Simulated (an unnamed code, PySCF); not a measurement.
# C2H8O3Sn at 13 levels of theory: results, times and hardware

C2H8O3Sn (SMILES C[CH2][Sn]([OH])([OH])[OH]) has 14 atoms, and is taken here as neutral and with spin multiplicity 1. A run at the CCSD(T)/def2-SVP level (136 basis functions) needed 28 s in the unnamed code, on 4 threads of an Arm Neoverse V2.

Neighbour distances include: Sn–O 1.96 Å, Sn–C 2.12 Å, C–C 1.52 Å, O–H 0.96 Å. Single points, computed with the unnamed code. Settings: core potential. Hardware for each run: 4 threads of an Arm Neoverse V2.

| Method | Basis | Energy (hartree) | Correlation energy (hartree) | HOMO–LUMO gap (eV) | Dipole (D) | Wall time | Notes |
| --- | --- | --- | --- | --- | --- | --- | --- |
| BLYP-D4 | def2-TZVPP (317 functions) | −521.08776 | – | 4.83 | – | 2.7 s |  |
| revPBE-D4 | def2-TZVPP (317 functions) | −521.17732 | – | 4.97 | – | 2.7 s |  |
| B97M-V | def2-TZVPP (317 functions) | −521.13598 | – | 5.51 | – | 13 s |  |
| r²SCAN-D4 | def2-TZVPP (317 functions) | −521.12870 | – | 5.58 | 0.72 | 6.5 s | also forces |
| HSE06-D4 | def2-TZVPP (317 functions) | −520.85939 | – | 6.58 | – | 4.8 s |  |
| PBE0-D4 | def2-TZVPP (317 functions) | −520.87668 | – | 7.35 | – | 4.6 s |  |
| ωB97X-V | def2-TZVPP (317 functions) | −521.08731 | – | 11.75 | – | 12 s |  |
| PBE-QIDH | def2-TZVPP (317 functions) | −520.63720 | – | – | – | 9.0 s | 9 frozen orbitals |
| MP2 | def2-TZVPP (317 functions) | −519.94235 | −1.41278 | – | – | 6.5 s | 9 frozen orbitals |
| RPA@PBE | def2-TZVPP (317 functions) | −520.60307 | −2.15620 | – | – | 12 s | 9 frozen orbitals |
| CCSD(T) | def2-SVP (136 functions) | −519.16850 | −1.04264 | – | – | 28 s | 9 frozen orbitals |

On like hardware and at like settings, PBE-QIDH/def2-TZVPP took about 3.3 times as long as BLYP-D4/def2-TZVPP, MP2/def2-TZVPP about 2.4 times and RPA@PBE/def2-TZVPP about 4.4 times. No ratio to BLYP-D4/def2-TZVPP is drawn for r²SCAN-D4/def2-TZVPP or CCSD(T)/def2-SVP, since the runs differ in settings.

Neighbour distances include: Sn–O 1.96 Å, Sn–C 2.12 Å, C–C 1.52 Å, O–H 0.96 Å. Single points, computed with PySCF 2.14.0. Settings: density fitting; core potential. Hardware for each run: 2 threads of an Intel Xeon Platinum 8259CL (Cascade Lake).

| Method | Basis | Energy (hartree) | Correlation energy (hartree) | HOMO–LUMO gap (eV) | Dipole (D) | Notes |
| --- | --- | --- | --- | --- | --- | --- |
| PBE-D4 | def2-TZVPP (317 functions) | −520.85951 | – | 4.92 | 0.68 |  |
| r²SCAN-D4 | def2-TZVPP (317 functions) | −521.12882 | – | 5.58 | 0.69 |  |
| B3LYP-D4 | def2-TZVPP (317 functions) | −521.29859 | – | 6.77 | 0.70 |  |
| PBE-QIDH | def2-TZVPP (317 functions) | −520.63706 | – | – | – | 9 frozen orbitals |
| MP2 | def2-TZVPP (317 functions) | −519.94202 | −1.41271 | – | – | 9 frozen orbitals |
| CCSD(T) | def2-SVP (136 functions) | −519.16851 | −1.04296 | – | – | 9 frozen orbitals |

The CCSD(T)/def2-SVP (unnamed code) run was launched with `dft run in.yaml --threads 4 --pin off --events-out ev --progress --plain --max-ram 11315MiB`.

Each time is the wall time of a single run on a shared host, where other jobs can slow it. The unnamed code was a development build of December 2026, and later builds may differ in speed. Unless noted, its times include a search for a lower state from other starts. The results hold for the settings shown, and need not be converged.
